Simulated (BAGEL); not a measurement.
# Timings for C2H4BFS: HF, B3LYP and more

C2H4BFS (SMILES C=CSBF) has 9 atoms, and is taken here as neutral and with spin multiplicity 1. A run at the B3LYP/def2-SVP level (94 basis functions) finished in 9.9 s in BAGEL, on 1 thread of an Arm Neoverse V1. Every run below took under a minute.

Neighbour distances include: C–S 1.78 Å, B–S 1.77 Å, B–F 1.32 Å, C–C 1.32 Å. Single points, run with BAGEL 1.2.2. Settings: def2-SVP (94 functions); density fitting with qzvpp-jkfit. Each run used 1 thread of an Arm Neoverse V1.
- HF: 1.7 s; energy −599.48553 hartree, HOMO–LUMO gap 12.76 eV, dipole 0.90 D
- B3LYP: 9.9 s; energy −601.29210 hartree, HOMO–LUMO gap 6.16 eV, dipole 1.03 D
- PBE0: 10 s; energy −600.90461 hartree, HOMO–LUMO gap 6.60 eV, dipole 1.06 D

No ratio to HF is drawn for B3LYP or PBE0, because of a very short run.

The B3LYP run was launched with `BAGEL_NUM_THREADS=1 BAGEL dft.json > dft.out`.

Each time is the wall time of a single run on a host shared with other jobs, which makes it rough. The results hold for the settings shown, and need not be converged.
